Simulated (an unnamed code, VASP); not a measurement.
# PBEsol and r²SCAN for PtAg2S3

The system is a crystal of composition PtAg2S3. A relaxation of cell and atoms at the r²SCAN+rVV10 level (6 atoms, 6×6×4 k mesh) needed 2.0 min in the unnamed code, on 2 threads of an Intel Xeon 6975P-C (Granite Rapids).

Starting cell: 6 atoms, space group Pm, edges of 3.504, 3.725 and 8.583 Å, angles of 90°, 97.3° and 90°, 18.52 Å³ per atom. Relaxation of cell and atoms, run with the unnamed code. Settings: plane waves to 500 eV with PAW; a 6×6×4 k mesh; no spin polarisation. r²SCAN+rVV10 took 2.0 min on 2 threads of an Intel Xeon 6975P-C (Granite Rapids). Result: relaxed volume 18.94 Å³/atom, no gap.

The cell is the same as at the start above. Single point with forces and stress, run with VASP 6.6.1. Settings: plane waves to 500 eV with PAW (Ag, Pt, S); a 6×6×4 k mesh; no spin polarisation; PBEsol with 1 MPI rank on an Intel Xeon. Result: no gap, pressure −0.1 GPa, largest force 0.063 eV/Å.

The r²SCAN+rVV10 run was launched with `dft run input.yaml --threads 2 --pin off --max-ram 2211MiB --backend cpu --events-out ev --progress --plain --runs-dir out`.

Times are wall-clock times, each measured once on a shared host, where other jobs can slow it. The unnamed code was a development build of December 2026, and later builds may differ in speed. The results hold for the settings shown, and need not be converged.
